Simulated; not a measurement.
# Timings for C4H11PSi2: r²SCAN, CCSD(T) and more

C4H11PSi2 (SMILES C=CC1C[SiH2]P[SiH2]1) has 18 atoms, and is taken here as neutral and with spin multiplicity 1. A run at the CCSD(T)/def2-SVP level (165 basis functions) finished in 32 s, on 4 threads of an Arm Neoverse V2. Every run below took under a minute.

Neighbour distances include: Si–P 2.28 to 2.29 Å, Si–C 1.90 to 1.92 Å, C–C 1.34 to 1.54 Å, P–H 1.43 Å. Single points, computed with an electronic-structure code. Hardware for each run: 4 threads of an Arm Neoverse V2.

| Method | Basis | Energy (hartree) | Correlation energy (hartree) | Wall time | Notes |
| --- | --- | --- | --- | --- | --- |
| MP2 | def2-TZVPP (404 functions) | −1077.63325 | −1.06770 | 12 s | 19 frozen orbitals |
| CCSD(T) | def2-SVP (165 functions) | −1077.06414 | −0.99101 | 32 s | 19 frozen orbitals |

No ratio is drawn from the two times, since the runs differ in settings.

Another geometry was used too. Neighbour distances include: Si–P 2.24 to 2.25 Å, Si–C 1.92 to 1.93 Å, C–C 1.32 to 1.53 Å, P–H 1.38 Å. Single point, computed with an electronic-structure code. Settings: def2-SVP (165 functions); no search from other starts. r²SCAN-D4 took 2.5 s on 4 threads of an Arm Neoverse V2. Result: energy −1078.80042 hartree.

The CCSD(T)/def2-SVP run was launched with `dft run input.yaml --threads 4 --pin off --max-ram 7830MiB --events-out events.jsonl --progress --plain --runs-dir runs`.

Each time is the wall time of a single run on a shared host, where other jobs can slow it. The times of the program are those of a development build of December 2026. Unless noted, its times include a search for a lower state from other starts. The results hold for the settings shown, and need not be converged.
